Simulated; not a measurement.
C5H11O at 7 levels of theory: results, times and hardware

C5H11O (SMILES CCCCC[O]) has 17 atoms, and is taken here as neutral and with spin multiplicity 2. A run at the B2PLYP/def2-TZVPPD level needed 75 s, on 8 threads of an Intel Xeon at 2.5 GHz (Skylake/Cascade Lake).

Neighbour distances: C–O 1.35 Å, C–C 1.52 Å, C–H 1.09 to 1.11 Å. Single points, run with an electronic-structure code. Settings: def2-TZVPPD; unrestricted. Each one ran with 8 threads of an Intel Xeon at 2.5 GHz (Skylake/Cascade Lake).

Method     Energy (hartree)  Wall time  Notes
LDA        −269.99195        14 s
PBE-D4     −272.06383        29 s
r²SCAN-D4  −272.25701        55 s
B3LYP-D4   −272.44471        41 s
PBE0-D4    −272.10033        42 s
ωB97M-V    −272.27446        1.7 min
B2PLYP     −272.17207        75 s       6 frozen orbitals

No ratio to PBE-D4 is drawn for the higher levels, because of searches for a lower state.

The B2PLYP run was launched with:
    dft run input.yaml --threads 8 --pin off --max-ram 22528MiB --backend cpu --events-out ev --progress --plain --runs-dir out

Each time is the wall time of a single run on a host shared with other jobs, which makes it rough. The times of the program are those of a development build of December 2026. Unless noted, its times include a search for a lower state from other starts. The results hold for the settings shown, and need not be converged.
